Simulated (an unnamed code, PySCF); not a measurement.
# C4H9F2N: results and run times by method

C4H9F2N (SMILES CNC(C)C(F)F) has 16 atoms, and is taken here as neutral and with spin multiplicity 1. A run at the CCSD(T)/def2-SVP level (143 basis functions) finished in 38 s in the unnamed code, on 4 threads of an Arm Neoverse V1.

Neighbour distances include: C–F 1.36 to 1.37 Å, C–N 1.45 Å, C–C 1.52 to 1.53 Å, N–H 1.02 Å. Single points, run with the unnamed code. Each one ran with 4 threads of an Arm Neoverse V1.

| Method | Basis | Energy (hartree) | Correlation energy (hartree) | Wall time | Notes |
| --- | --- | --- | --- | --- | --- |
| MP2 | def2-TZVPP (343 functions) | −411.60026 | −1.39993 | 9.0 s | 7 frozen orbitals |
| CCSD(T) | def2-SVP (143 functions) | −410.91269 | −1.19584 | 38 s | 7 frozen orbitals |

No cost ratio is given, since the runs differ in settings.

Another geometry was used too. Neighbour distances include: C–F 1.36 Å, C–N 1.44 to 1.45 Å, C–C 1.53 to 1.54 Å, N–H 1.02 Å. TDDFT calculation with polarisability, computed with PySCF 2.14.0 (with in-house routines). Settings: def2-SVPD (218 functions); density fitting; PBE0 (6 singlets and 2 triplets). Result: lowest singlet excitation 6.09 eV, HOMO–LUMO gap 7.42 eV.

Neighbour distances include: C–F 1.36 Å, C–N 1.44 to 1.45 Å, C–C 1.53 to 1.54 Å, N–H 1.02 Å. Single point, run with the unnamed code. Settings: def2-SVP (143 functions); no search from other starts. r²SCAN-D4 took 1.9 s on 4 threads of an Arm Neoverse V1. Result: energy −411.75075 hartree.

The CCSD(T)/def2-SVP run was launched with `dft run input.yaml --threads 4 --pin off --max-ram 7830MiB --events-out events.jsonl --progress --plain --runs-dir runs`.

Each time is the wall time of a single run on a shared host, where other jobs can slow it. The times of the unnamed code are those of a development build of December 2026. Unless noted, its times include a search for a lower state from other starts. The results hold for the settings shown, and need not be converged.
